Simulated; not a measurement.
# The cost of calculations on Ga64Sb5As59

The system is a periodic cell of composition Ga64Sb5As59. A run at the HSE06 level (128 atoms, 1×1×1 k mesh) took 4.6 min, on one NVIDIA GB300 GPU and 8 threads of an Arm Neoverse V2.

Cell: 128 atoms, space group P1, edges of 16.107 Å, angles of 60°, 23.08 Å³ per atom. Single points with forces, populations and analysis of states, computed with an electronic-structure code. Settings: a 1×1×1 k mesh; no spin polarisation. Each run used one NVIDIA GB300 GPU and 8 threads of an Arm Neoverse V2.

| Method | Basis | Gap (eV) | Largest force (eV/Å) | Wall time |
| --- | --- | --- | --- | --- |
| PBE | PAW, 420 eV | 0.32 | 0.051 | 9.7 s |
| r²SCAN | PAW, 500 eV | 0.79 | 0.054 | 18 s |
| HSE06 | PAW, 420 eV | 1.24 | 0.065 | 4.6 min |

No ratio to PBE is drawn for r²SCAN or HSE06, because of different settings or a GPU on a shared host. The gap is 0.92 eV wider with HSE06 than with PBE.

The HSE06 run was launched with `dft run in.yaml --threads 8 --pin off --max-ram 118750MiB --runs-dir r --events-out ev --progress --plain --backend cuda --devices 0,`.

Each time is the wall time of a single run on a shared host, where other jobs can slow it. Other jobs may have used the GPU too. The program was a development build of December 2026, and later builds may differ in speed. Gaps are read on the k mesh, which can miss the band edges. The results hold for the settings shown, and need not be converged.
